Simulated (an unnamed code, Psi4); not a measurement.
# Timings for H2Te2: PBE, CCSD(T) and more

H2Te2 has 4 atoms, and is taken here with a charge of +1 and with spin multiplicity 2. A run at the CCSD(T)/def2-TZVPP level (128 basis functions) finished in 2.1 min in the unnamed code, on 4 threads of an Intel Xeon at 2.5 GHz, building on an earlier run.

Neighbour distances: Te–Te 2.71 Å, Te–H 1.67 Å. Single points, computed with the unnamed code. Settings: unrestricted; core potential. Each run used 4 threads of an Intel Xeon at 2.5 GHz.

| Method | Basis | Energy (hartree) | Correlation energy (hartree) | Wall time | Notes |
| --- | --- | --- | --- | --- | --- |
| PBE-D4 | def2-TZVP (112 functions) | −536.94396 | – | 5.5 s | no search from other starts; started from an earlier run |
| r²SCAN-D4 | def2-TZVP (112 functions) | −537.15948 | – | 8.0 s | no search from other starts; started from an earlier run |
| PBE0-D4 | def2-TZVP (112 functions) | −536.97148 | – | 24 s |  |
| CCSD(T) | def2-TZVPP (128 functions) | −535.78253 | −0.88492 | 2.1 min | 8 frozen orbitals; no search from other starts; started from an earlier run |

No ratio to PBE-D4/def2-TZVP is drawn for r²SCAN-D4/def2-TZVP, PBE0-D4/def2-TZVP or CCSD(T)/def2-TZVPP, because of different settings or a start from an earlier run.

Another geometry was used too. Neighbour distances: Te–Te 2.69 Å, Te–H 1.65 Å. Single points, computed with Psi4 1.11. Settings: def2-SVPD (86 functions); unrestricted; core potential.

| Method | Energy (hartree) | Correlation energy (hartree) | Notes |
| --- | --- | --- | --- |
| ωB97M-V | −536.85464 | – |  |
| B2PLYP | −536.36759 | – | 8 frozen orbitals; density fitting for correlation |
| CCSD | −535.13243 | −0.27457 | 8 frozen orbitals |

No ratio to ωB97M-V is drawn for B2PLYP or CCSD, since the runs differ in hardware or settings.

The CCSD(T)/def2-TZVPP run was launched with `dft run in.yaml --threads 4 --pin off --events-out ev --progress --plain --max-ram 3916MiB`.

Each time is the wall time of a single run on a host shared with other jobs, which makes it rough. The times of the unnamed code are those of a development build of December 2026. Unless noted, its times include a search for a lower state from other starts. Results belong to these settings; their convergence is not shown here.
